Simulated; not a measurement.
# How long does r²SCAN take for SiSeF2?

SiSeF2 (SMILES F[Si]#[Se]F) has 4 atoms, and is taken here as neutral and with spin multiplicity 3, which need not be its ground state. A run at the r²SCAN-D4/def2-SVP level (78 basis functions) needed 3.9 s, on 1 thread of an Arm Neoverse V2. Every run below took under ten seconds.

Neighbour distances: Si–Se 2.19 Å, Se–F 2.15 Å, Si–F 1.62 Å. Single points, computed with an electronic-structure code. Settings: unrestricted. Each run used 1 thread of an Arm Neoverse V2.

| Method | Basis | Energy (hartree) | Wall time | Notes |
| --- | --- | --- | --- | --- |
| r²SCAN-D4 | def2-SVP (78 functions) | −2890.03038 | 3.9 s | no search from other starts |
| HF | STO-3G (37 functions) | −2855.14264 | 2.8 s |  |

No cost ratio is given, since the runs differ in settings. ⟨S²⟩ of the unrestricted determinant reaches 2.49, against 2.00 for a pure spin state.

The r²SCAN-D4/def2-SVP run was launched with `dft run input.yaml --threads 1 --pin off --max-ram 2610MiB --events-out events.jsonl --progress --plain --runs-dir runs`.

Times are wall-clock times, each measured once on a host shared with other jobs, which makes it rough. The program was a development build of December 2026, and later builds may differ in speed. Unless noted, its times include a search for a lower state from other starts. Results belong to these settings; their convergence is not shown here.
